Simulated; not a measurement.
# How long does r²SCAN take for CH4Al2B?

CH4Al2B (SMILES B[C]1[AlH][AlH]1) has 8 atoms, and is taken here as neutral and with spin multiplicity 2. A run at the r²SCAN-D4/def2-SVP level (84 basis functions) finished in 2.9 s, on 2 threads of an Intel Xeon Platinum 8259CL (Cascade Lake). Every run below took under ten seconds.

Neighbour distances include: Al–Al 2.61 Å, Al–C 1.97 Å, B–C 1.51 Å, Al–H 1.63 Å. Single points, run with an electronic-structure code. Settings: unrestricted. Hardware for each run: 2 threads of an Intel Xeon Platinum 8259CL (Cascade Lake).

| Method | Basis | Energy (hartree) | Wall time | Notes |
| --- | --- | --- | --- | --- |
| r²SCAN-D4 | def2-SVP (84 functions) | −549.80630 | 2.9 s | no search from other starts |
| HF | STO-3G (32 functions) | −541.90399 | 0.53 s |  |

No ratio is drawn from the two times, since the runs differ in settings.

The r²SCAN-D4/def2-SVP run was launched with `dft run input.yaml --threads 2 --pin off --max-ram 4350MiB --events-out events.jsonl --progress --plain --runs-dir runs`.

Times are wall-clock times, each measured once on a shared host, where other jobs can slow it. The times of the program are those of a development build of December 2026. Unless noted, its times include a search for a lower state from other starts. Results belong to these settings; their convergence is not shown here.
